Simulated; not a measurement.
# Timings for GaH3BrCl: PBE, CCSD(T) and more

GaH3BrCl has 6 atoms, and is taken here as neutral and with spin multiplicity 1. A run at the CCSD(T)/def2-TZVPP level (180 basis functions) finished in 68 s, on 4 threads of an Intel Xeon at 2.5 GHz. Every run below took under five minutes.

Neighbour distances: Ga–Br 2.59 Å, Ga–Cl 2.34 Å, Br–H 1.63 Å, Ga–H 1.55 Å. The geometry comes from a search for a transition state. Single points, computed with an electronic-structure code. Hardware for each run: 4 threads of an Intel Xeon at 2.5 GHz.

| Method | Basis | Energy (hartree) | Correlation energy (hartree) | HOMO–LUMO gap (eV) | Wall time | Notes |
| --- | --- | --- | --- | --- | --- | --- |
| BLYP-D4 | def2-TZVPP (180 functions) | −4961.16386 | – | – | 2.6 s |  |
| PBE-D4 | def2-TZVPP (180 functions) | −4960.20442 | – | – | 2.4 s |  |
| B97M-V | def2-TZVPP (180 functions) | −4960.11998 | – | – | 8.6 s |  |
| r²SCAN-D4 | def2-TZVPP (180 functions) | −4961.01756 | – | – | 4.6 s |  |
| HF | STO-3G (48 functions) | −4901.89467 | – | – | 0.71 s |  |
| B3LYP-D4 | def2-TZVPP (180 functions) | −4961.17438 | – | – | 4.1 s |  |
| PBE0-D4 | def2-TZVPP (180 functions) | −4960.36964 | – | 7.80 | 4.3 s |  |
| ωB97M-V | def2-TZVPP (180 functions) | −4960.78402 | – | – | 10 s |  |
| B2PLYP | def2-TZVPP (180 functions) | −4960.18408 | – | – | 6.0 s | 23 frozen orbitals |
| MP2 | def2-QZVPP (338 functions) | −4958.37476 | −1.32139 | – | 26 s | 23 frozen orbitals |
| RPA@PBE | def2-TZVPP (180 functions) | −4958.04232 | −1.15365 | – | 5.5 s | 23 frozen orbitals |
| CCSD(T) | def2-TZVPP (180 functions) | −4957.73853 | −0.78784 | – | 68 s | 23 frozen orbitals |

On like hardware and at like settings, B2PLYP/def2-TZVPP took about 2.5 times as long as PBE-D4/def2-TZVPP, RPA@PBE/def2-TZVPP about 2.3 times and CCSD(T)/def2-TZVPP about 29 times. No ratio to PBE-D4/def2-TZVPP is drawn for MP2/def2-QZVPP, since the runs differ in settings.

The CCSD(T)/def2-TZVPP run was launched with `dft run in.yaml --threads 4 --pin off --events-out ev --progress --plain --max-ram 9574MiB`.

Times are wall-clock times, each measured once on a shared host, where other jobs can slow it. The times of the program are those of a development build of December 2026. Unless noted, its times include a search for a lower state from other starts. Results belong to these settings; their convergence is not shown here.
